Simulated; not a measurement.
# C12H16Zr: results and run times by method

C12H16Zr has 29 atoms, and is taken here as neutral and with spin multiplicity 1. A run at the MP2/def2-SVP level (279 basis functions) finished in 14 s, on 4 threads of an Arm Neoverse V1, building on an earlier run.

Neighbour distances: Zr–C 2.47 to 2.54 Å, C–C 1.43 to 1.50 Å, Zr–H 1.88 Å, C–H 1.10 to 1.11 Å. Single points, computed with an electronic-structure code. Settings: no search from other starts; core potential; started from an earlier run. Each run used 4 threads of an Arm Neoverse V1.
- PBE-D4 (def2-SVP, 279 functions): 7.0 s; energy −513.08919 hartree, HOMO–LUMO gap 3.51 eV
- r²SCAN-D4 (def2-TZVP, 508 functions): 27 s; energy −513.93476 hartree, HOMO–LUMO gap 3.92 eV
- PBE0-D4 (def2-SVP, 279 functions): 13 s; energy −513.13131 hartree, HOMO–LUMO gap 5.52 eV
- MP2 (def2-SVP, 279 functions; 12 frozen orbitals): 14 s; energy −511.87282 hartree, correlation energy −1.94014 hartree

No ratio to PBE-D4/def2-SVP is drawn for r²SCAN-D4/def2-TZVP, PBE0-D4/def2-SVP or MP2/def2-SVP, because of different settings or a start from an earlier run.

The MP2/def2-SVP run was launched with `dft run in.yaml --threads 4 --pin off --events-out ev --progress --plain --max-ram 6963MiB`.

Times are wall-clock times, each measured once on a shared host, where other jobs can slow it. The program was a development build of December 2026, and later builds may differ in speed. Results belong to these settings; their convergence is not shown here.
